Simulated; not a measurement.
# C6H6O2S at 3 levels of theory: results, times and hardware

C6H6O2S (SMILES Cc1csc(OC=O)c1) has 15 atoms, and is taken here as neutral and with spin multiplicity 1. A run at the CCSD(T)/def2-SVP level (160 basis functions) finished in 49 s, on 4 threads of an Arm Neoverse V2. Every run below took under a minute.

Neighbour distances: C–S 1.74 Å, C–O 1.20 to 1.37 Å, C–C 1.37 to 1.50 Å, C–H 1.09 to 1.11 Å. Single points, computed with an electronic-structure code. Each one ran with 4 threads of an Arm Neoverse V2.
- MP2 (def2-TZVPP, 374 functions; 13 frozen orbitals): 11 s; energy −779.68625 hartree, correlation energy −1.59211 hartree
- CCSD(T) (def2-SVP, 160 functions; 13 frozen orbitals): 49 s; energy −778.90142 hartree, correlation energy −1.38479 hartree

No ratio is drawn from the two times, since the runs differ in settings.

Another geometry was used too. Neighbour distances: C–S 1.72 to 1.74 Å, C–O 1.19 to 1.37 Å, C–C 1.36 to 1.49 Å, C–H 1.07 to 1.10 Å. Single point, computed with an electronic-structure code. Settings: def2-SVP (160 functions); no search from other starts. r²SCAN-D4 took 1.9 s on 4 threads of an Arm Neoverse V2. Result: energy −780.23475 hartree.

The CCSD(T)/def2-SVP run was launched with `dft run input.yaml --threads 4 --pin off --max-ram 7830MiB --events-out events.jsonl --progress --plain --runs-dir runs`.

Times are wall-clock times, each measured once on a host shared with other jobs, which makes it rough. The times of the program are those of a development build of December 2026. Unless noted, its times include a search for a lower state from other starts. Results belong to these settings; their convergence is not shown here.
